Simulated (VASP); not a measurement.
# RhB2 at 2 levels of theory: results, times and hardware

The system is a crystal of composition RhB2. A run at the r²SCAN level (3 atoms, 13×13×10 k mesh) needed 2.9 min in VASP, with 1 MPI rank on an Intel Xeon.

Cell: 3 atoms, space group P6/mmm, edges of 2.935, 2.935 and 3.290 Å, angles of 90°, 90° and 120°, 8.18 Å³ per atom. Single point with forces and stress, run with VASP 6.6.1. Settings: plane waves to 550 eV with PAW (B, Rh_pv); a 13×13×10 k mesh; no spin polarisation. r²SCAN took 2.9 min with 1 MPI rank on an Intel Xeon. Result: no gap, pressure 22.7 GPa.

The time of r²SCAN includes a first step with PBE, which took 53 s.

Another cell: 3 atoms, space group P6/mmm, edges of 2.909, 2.909 and 3.251 Å, angles of 90°, 90° and 60°, 7.94 Å³ per atom. Single point with forces, stress, populations and fields on a grid, computed with VASP 6.6.1. Settings: plane waves to 500 eV with PAW (B, Rh_pv); a 10×10×8 k mesh; noncollinear spin. LDA+SOC took 3.3 min with 1 MPI rank on an Intel Xeon. Result: pressure 22.2 GPa.

Each step of the r²SCAN run was launched with `mpirun -np 1 vasp_std > vasp.out`.

Times are wall-clock times, each measured once on a shared host, where other jobs can slow it. The results hold for the settings shown, and need not be converged.
